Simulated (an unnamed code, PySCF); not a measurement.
# How long does CCSD(T) take for C6H5OPS?

C6H5OPS (SMILES C#Cc1pcc(OC)s1) has 14 atoms, and is taken here as neutral and with spin multiplicity 1. A run at the CCSD(T)/def2-SVP level (159 basis functions) finished in 44 s in the unnamed code, on 4 threads of an Arm Neoverse V2.

Neighbour distances include: C–S 1.75 Å, C–P 1.73 to 1.76 Å, C–O 1.34 to 1.42 Å, C–C 1.22 to 1.41 Å. Single points, computed with the unnamed code. Each run used 4 threads of an Arm Neoverse V2.

| Method | Basis | Energy (hartree) | Correlation energy (hartree) | Wall time | Notes |
| --- | --- | --- | --- | --- | --- |
| MP2 | def2-TZVPP (371 functions) | −1044.77420 | −1.49933 | 14 s | 17 frozen orbitals |
| CCSD(T) | def2-SVP (159 functions) | −1043.98333 | −1.31548 | 44 s | 17 frozen orbitals |

No cost ratio is given, since the runs differ in settings.

Another geometry was used too. Neighbour distances include: C–S 1.73 to 1.75 Å, C–P 1.72 to 1.76 Å, C–O 1.35 to 1.41 Å, C–C 1.20 to 1.40 Å. NMR calculation with field gradients and a triplet excitation, computed with PySCF 2.14.0 (with in-house routines). Settings: pcSseg-1 (192 functions); density fitting; PBE0. Result: mean C shielding 69.9 ppm, mean H shielding 27.23 ppm, HOMO–LUMO gap 4.38 eV.

Another geometry was used too. Neighbour distances include: C–S 1.74 to 1.75 Å, C–P 1.72 to 1.76 Å, C–O 1.34 to 1.41 Å, C–C 1.20 to 1.39 Å. Single point, run with the unnamed code. Settings: def2-SVP (159 functions); no search from other starts. r²SCAN-D4 took 2.1 s on 4 threads of an Arm Neoverse V2. Result: energy −1045.63880 hartree.

The CCSD(T)/def2-SVP run was launched with `dft run input.yaml --threads 4 --pin off --max-ram 7830MiB --events-out events.jsonl --progress --plain --runs-dir runs`.

Times are wall-clock times, each measured once on a shared host, where other jobs can slow it. The unnamed code was a development build of December 2026, and later builds may differ in speed. Unless noted, its times include a search for a lower state from other starts. The results hold for the settings shown, and need not be converged.
